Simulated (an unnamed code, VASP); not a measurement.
What PBE and r²SCAN cost for NaH8O4Cl

The system is a disordered cell of composition NaH8O4Cl. A run at the r²SCAN-D3(BJ) level (14 atoms, 1×1×1 k mesh) needed 63 s in VASP, with 1 MPI rank on an Intel Xeon Platinum 8488C (Sapphire Rapids).

Starting cell: 14 atoms, edges of 5.974 Å, angles of 90°, 15.23 Å³ per atom. Relaxation of the atoms, computed with the unnamed code. Further output: fields on a grid. Settings: plane waves to 420 eV with PAW; a 1×1×1 k mesh; no spin polarisation; PBE-D3(BJ). Result: gap 4.15 eV.

Cell: 14 atoms, edges of 5.974 Å, angles of 90°, 15.23 Å³ per atom. Its atoms' positions may differ from those above. Single point with forces and stress, run with VASP 6.6.1. Settings: plane waves to 520 eV with PAW (Cl, H, Na_pv, O); a 1×1×1 k mesh; no spin polarisation. r²SCAN-D3(BJ) took 63 s with 1 MPI rank on an Intel Xeon Platinum 8488C (Sapphire Rapids). Result: pressure −0.1 GPa, largest force 1.934 eV/Å.

The forces show that the atoms are well away from equilibrium. The time of r²SCAN-D3(BJ) includes a first step with PBE, which took 12 s. A busy host probably lengthened the run of r²SCAN-D3(BJ).

Each step of the r²SCAN-D3(BJ) run was launched with:
    mpirun -np 1 vasp_gam > vasp.out

Each time is the wall time of a single run on a shared host, where other jobs can slow it. The unnamed code was a development build of December 2026. Gaps lie between the cell's highest filled and lowest empty level on the k mesh. The 1×1×1 mesh is coarse, and a denser one would cost more. Results belong to these settings; their convergence is not shown here.
